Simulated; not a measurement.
# The cost of calculations on C5H5F3N2

C5H5F3N2 (SMILES Cc1ccnn1C(F)(F)F) has 15 atoms, and is taken here as neutral and with spin multiplicity 1. A run at the r²SCAN-D4/def2-SVP level (165 basis functions) took 7.8 s, on 2 threads of an Intel Xeon at 2.5 GHz (Skylake/Cascade Lake). Every run below took under ten seconds.

Neighbour distances include: C–F 1.32 to 1.35 Å, N–N 1.35 Å, C–N 1.31 to 1.40 Å, C–C 1.37 to 1.48 Å. Single points, computed with an electronic-structure code. Hardware for each run: 2 threads of an Intel Xeon at 2.5 GHz (Skylake/Cascade Lake).

| Method | Basis | Energy (hartree) | HOMO–LUMO gap (eV) | Wall time | Notes |
| --- | --- | --- | --- | --- | --- |
| r²SCAN-D4 | def2-SVP (165 functions) | −601.82340 | 5.46 | 7.8 s | no search from other starts |
| HF | STO-3G (55 functions) | −591.52059 | – | 1.5 s |  |

No ratio is drawn from the two times, since the runs differ in settings.

The r²SCAN-D4/def2-SVP run was launched with `dft run input.yaml --threads 2 --pin off --max-ram 5220MiB --events-out events.jsonl --progress --plain --runs-dir runs`.

Times are wall-clock times, each measured once on a host shared with other jobs, which makes it rough. The program was a development build of December 2026, and later builds may differ in speed. Unless noted, its times include a search for a lower state from other starts. The results hold for the settings shown, and need not be converged.
